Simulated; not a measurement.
# Timings for PrS2: PBE, r²SCAN and more

The system is a crystal of composition PrS2. A run at the r²SCAN+U level (3 atoms, 6×6×6 k mesh) took 85 s, on 2 threads of an AMD EPYC 9R45 (Zen 5).

Cell: 3 atoms, space group R-3m, edges of 6.419 Å, angles of 36°, 27.24 Å³ per atom. Single points with forces and stress, computed with an electronic-structure code. Settings: spin-polarised. Hardware for each run: 2 threads of an AMD EPYC 9R45 (Zen 5).

| Method | Basis | k mesh | Gap (eV) | Pressure (GPa) | Net moment (μB) | Wall time | Notes |
| --- | --- | --- | --- | --- | --- | --- | --- |
| LDA+U | PAW, 420 eV | 6×6×6 | none | 1.7 | 0.00 | 2.2 min | U = 5 eV on Pr; total moment held; also fields on a grid |
| PBE | PAW, 420 eV | 8×8×8 | 0.29 | 2.1 | 1.00 | 5.2 s |  |
| r²SCAN+U | PAW, 500 eV | 6×6×6 | none | 8.9 | 1.00 | 85 s | U = 7 eV on Pr |

No ratio to PBE is drawn for r²SCAN+U, since the runs differ in settings.

The r²SCAN+U run was launched with `dft run input.yaml --threads 2 --pin off --max-ram 5632MiB --backend cpu --events-out ev --progress --plain --runs-dir out`.

Times are wall-clock times, each measured once on a host shared with other jobs, which makes it rough. The program was a development build of December 2026, and later builds may differ in speed. With spin, its times can include a search for a lower state. Gaps are read on the k mesh, which can miss the band edges. Some runs may not have reached the lowest state. Results belong to these settings; their convergence is not shown here.
